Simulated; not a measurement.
# What PBE and CCSD(T) cost for NaLi3

NaLi3 has 4 atoms, and is taken here as neutral and with spin multiplicity 1. A run at the CCSD(T)/def2-TZVPP level (89 basis functions) finished in 2.0 s, on 4 threads of an Arm Neoverse V2, building on an earlier run. Every run below took under ten seconds.

Neighbour distances: Na–Li 2.86 to 3.33 Å, Li–Li 3.07 Å. Single points, computed with an electronic-structure code. Settings: no search from other starts; started from an earlier run. Each run used 4 threads of an Arm Neoverse V2.

| Method | Basis | Energy (hartree) | Correlation energy (hartree) | HOMO–LUMO gap (eV) | Dipole (D) | Wall time | Notes |
| --- | --- | --- | --- | --- | --- | --- | --- |
| PBE | def2-TZVP (74 functions) | −184.63021 | – | 0.70 | 1.00 | 0.50 s | also forces |
| r²SCAN | def2-TZVP (74 functions) | −184.76040 | – | 0.91 | – | 1.1 s |  |
| PBE0 | def2-TZVP (74 functions) | −184.65710 | – | 1.68 | – | 0.50 s |  |
| B2PLYP | def2-TZVP (74 functions) | −184.71787 | – | – | – | 0.65 s | 1 frozen orbital |
| CCSD(T) | def2-TZVPP (89 functions) | −184.51632 | −0.34614 | – | – | 2.0 s | 1 frozen orbital |

No ratio to PBE/def2-TZVP is drawn for the higher levels, since the runs differ in settings.

The CCSD(T)/def2-TZVPP run was launched with `dft run in.yaml --threads 4 --pin off --events-out ev --progress --plain --max-ram 3916MiB`.

Times are wall-clock times, each measured once on a host shared with other jobs, which makes it rough. The times of the program are those of a development build of December 2026. Results belong to these settings; their convergence is not shown here.
